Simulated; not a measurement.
# CH3AlIn at 2 levels of theory: results, times and hardware

CH3AlIn (SMILES [CH2][Al][In].[H]) has 6 atoms, and is taken here as neutral and with spin multiplicity 2. A run at the r²SCAN-D4/def2-SVP level (73 basis functions) took 6.0 s, on 1 thread of an Intel Xeon Platinum 8259CL (Cascade Lake). Every run below took under ten seconds.

Neighbour distances: In–Al 2.84 Å, Al–C 1.90 Å, C–H 1.10 Å. No bond of normal length joins CH2AlIn and H, which come within 2.10 Å. Single points, run with an electronic-structure code. Settings: unrestricted. Each run used 1 thread of an Intel Xeon Platinum 8259CL (Cascade Lake).
- r²SCAN-D4 (def2-SVP, 73 functions; no search from other starts; core potential): 6.0 s; energy −472.27032 hartree
- HF (STO-3G, 44 functions): 8.7 s; energy −5960.81345 hartree

No cost ratio is given, since the runs differ in settings. ⟨S²⟩ of the unrestricted determinant reaches 0.97, against 0.75 for a pure spin state.

The r²SCAN-D4/def2-SVP run was launched with `dft run input.yaml --threads 1 --pin off --max-ram 2610MiB --events-out events.jsonl --progress --plain --runs-dir runs`.

Times are wall-clock times, each measured once on a host shared with other jobs, which makes it rough. The times of the program are those of a development build of December 2026. Unless noted, its times include a search for a lower state from other starts. Results belong to these settings; their convergence is not shown here.
